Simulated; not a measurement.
# How long does r²SCAN take for Mn3AlN3?

The system is a crystal of composition Mn3AlN3. A run at the r²SCAN level (7 atoms, 8×8×8 k mesh) finished in 4.1 min, on 1 thread of an Intel Xeon Platinum 8124M (Skylake/Cascade Lake). Every run below took under five minutes.

Cell: 7 atoms, space group Pm-3m, edges of 4.038, 4.044 and 4.044 Å, angles of 90°, 9.43 Å³ per atom. Single points with forces, stress and populations, run with an electronic-structure code. Settings: spin-polarised. Each one ran with 1 thread of an Intel Xeon Platinum 8124M (Skylake/Cascade Lake).

| Method | Basis | k mesh | Gap (eV) | Pressure (GPa) | Net moment (μB) | Wall time | Notes |
| --- | --- | --- | --- | --- | --- | --- | --- |
| PBE | PAW, 420 eV | 6×6×6 | none | −0.2 | 2.97 | 31 s |  |
| r²SCAN | PAW, 500 eV | 8×8×8 | none | 6.8 | 3.33 | 4.1 min | also bands on a path, DOS, Bader charges and fields on a grid |

No ratio is drawn from the two times, since the runs differ in settings.

The r²SCAN run was launched with `dft run input.yaml --threads 1 --pin off --max-ram 2560MiB --backend cpu --events-out ev --progress --plain --runs-dir out`.

Each time is the wall time of a single run on a shared host, where other jobs can slow it. The program was a development build of December 2026, and later builds may differ in speed. With spin, its times can include a search for a lower state. Some runs may not have reached the lowest state. The results hold for the settings shown, and need not be converged.
